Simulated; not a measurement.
# Na3Br4 at 9 levels of theory: results, times and hardware

Na3Br4 has 7 atoms, and is taken here as neutral and with spin multiplicity 2. A run at the RPA@PBE/def2-SVP level (173 basis functions) needed 21 s, on 4 threads of an Arm Neoverse V1, building on an earlier run. Every run below took under a minute.

Neighbour distances: Br–Br 2.96 Å, Na–Br 2.67 to 2.87 Å, Na–Na 3.97 to 4.11 Å. Single points, computed with an electronic-structure code. Settings: unrestricted; no search from other starts.

| Method | Basis | Energy (hartree) | Correlation energy (hartree) | Wall time | Hardware | Notes |
| --- | --- | --- | --- | --- | --- | --- |
| BLYP-D4 | def2-SVP (173 functions) | −10782.53186 | – | 9.0 s | 4 threads, Arm Neoverse V1 | started from an earlier run |
| PBE-D4 | def2-SVP (173 functions) | −10780.52931 | – | 13 s | 4 threads, Arm Neoverse N1 | started from an earlier run |
| r²SCAN-D4 | def2-SVP (173 functions) | −10782.31934 | – | 18 s | 4 threads, Arm Neoverse V1 | started from an earlier run |
| HF | STO-3G (99 functions) | −10658.59658 | – | 2.8 s | 4 threads, Arm Neoverse V1 |  |
| HSE06-D4 | def2-SVP (173 functions) | −10780.94135 | – | 15 s | 4 threads, Arm Neoverse V1 | started from an earlier run |
| PBE0-D4 | def2-SVP (173 functions) | −10780.93793 | – | 14 s | 4 threads, Arm Neoverse V1 | started from an earlier run |
| r²SCAN0-D4 | def2-SVP (173 functions) | −10782.28909 | – | 27 s | 4 threads, Arm Neoverse V1 | started from an earlier run |
| MP2 | def2-SVP (173 functions) | −10775.11102 | −0.94915 | 14 s | 4 threads, Arm Neoverse V1 | 39 frozen orbitals; started from an earlier run |
| RPA@PBE | def2-SVP (173 functions) | −10775.47320 | −1.36210 | 21 s | 4 threads, Arm Neoverse V1 | 39 frozen orbitals; started from an earlier run |

No ratio to PBE-D4/def2-SVP is drawn for the higher levels, since the runs differ in hardware.

The RPA@PBE/def2-SVP run was launched with `dft run in.yaml --threads 4 --pin off --events-out ev --progress --plain --max-ram 4787MiB`.

Times are wall-clock times, each measured once on a host shared with other jobs, which makes it rough. The program was a development build of December 2026, and later builds may differ in speed. Results belong to these settings; their convergence is not shown here.
